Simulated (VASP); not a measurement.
RuTl at 4 levels of theory: results, times and hardware

The system is a crystal of composition RuTl. A run at the HSE06 level (2 atoms, 5×5×3 k mesh) finished in 11 min in VASP, with 1 MPI rank on an Intel Xeon.

Cell: 2 atoms, space group P6/mmm, edges of 3.059, 3.059 and 6.145 Å, angles of 90°, 90° and 120°, 24.90 Å³ per atom. Single points with forces and stress, computed with VASP 6.6.1. Settings: no spin polarisation.

Method  Basis                      k mesh   Gap (eV)  Pressure (GPa)  Wall time  Hardware
PBE     PAW (Ru_pv, Tl_d), 520 eV  10×10×5  none      −11.4           39 s       1 MPI rank, AMD EPYC 7R43 (Zen 3)
HSE06   PAW (Ru_pv, Tl_d), 400 eV  5×5×3    none      −15.4           11 min     1 MPI rank, Intel Xeon
PBE0    PAW (Ru_sv, Tl_d), 420 eV  5×5×3    none      −15.9           20 min     1 MPI rank, Intel Xeon Platinum 8375C (Ice Lake)

No ratio to PBE is drawn for HSE06 or PBE0, since the runs differ in hardware and settings. The times of HSE06 and PBE0 include a first step with PBE, which took 6.3 s and 11 s.

Starting cell: 2 atoms, space group P6/mmm, edges of 3.547, 3.547 and 4.937 Å, angles of 90°, 90° and 120°, 26.90 Å³ per atom. Relaxation of cell and atoms, run with VASP 6.6.1. Settings: plane waves to 600 eV with PAW (Ru_pv, Tl_d); a 9×9×6 k mesh; no spin polarisation. r²SCAN took 16 min with 1 MPI rank on an AMD EPYC 9R45 (Zen 5). Result: relaxed volume 20.00 Å³/atom, no gap.

Each step of the HSE06 run was launched with:
    mpirun -np 1 vasp_std > vasp.out

Times are wall-clock times, each measured once on a host shared with other jobs, which makes it rough. The 5×5×3 mesh is coarse, and a denser one would cost more. Results belong to these settings; their convergence is not shown here.
